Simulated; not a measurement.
# What PBEsol and HSE06 cost for BeAl32N32

The system is a supercell of composition BeAl32N32 with a charge of +1 per cell. A run at the HSE06 level (65 atoms, 1×1×1 shifted k mesh) needed 3.6 min, on 7 threads of an Arm Neoverse V2. Every run below took under five minutes.

Cell: 65 atoms, edges of 8.755 Å, angles of 90°, 10.33 Å³ per atom. Single point with forces, populations and analysis of states, computed with an electronic-structure code. Settings: plane waves to 420 eV with PAW; a 1×1×1 shifted k mesh; spin-polarised; symmetry off. HSE06 took 3.6 min on 7 threads of an Arm Neoverse V2. Result: gap 0.52 eV, largest force 0.089 eV/Å, net moment 1.00 μB.

At one k point in this cell, the results of HSE06 may be off.

Starting cell: 65 atoms, edges of 8.755 Å, angles of 90°, 10.33 Å³ per atom. Its atoms' positions may differ from those above. Relaxation of the atoms, run with an electronic-structure code. Further output: populations. Settings: plane waves to 420 eV with PAW; a 1×1×1 shifted k mesh; spin-polarised; symmetry off. PBEsol took 2.9 min on 7 threads of an Arm Neoverse V2. Result: gap 0.17 eV, net moment 1.00 μB.

The HSE06 run was launched with `dft run in.yaml --threads 7 --pin off --max-ram 13300MiB --runs-dir r --events-out ev --progress --plain`.

Each time is the wall time of a single run on a host shared with other jobs, which makes it rough. The times of the program are those of a development build of December 2026. With spin, its times can include a search for a lower state. Gaps lie between the cell's highest filled and lowest empty level on the k mesh. The 1×1×1 mesh is coarse, and a denser one would cost more. Some runs may not have reached the lowest state. The results hold for the settings shown, and need not be converged.
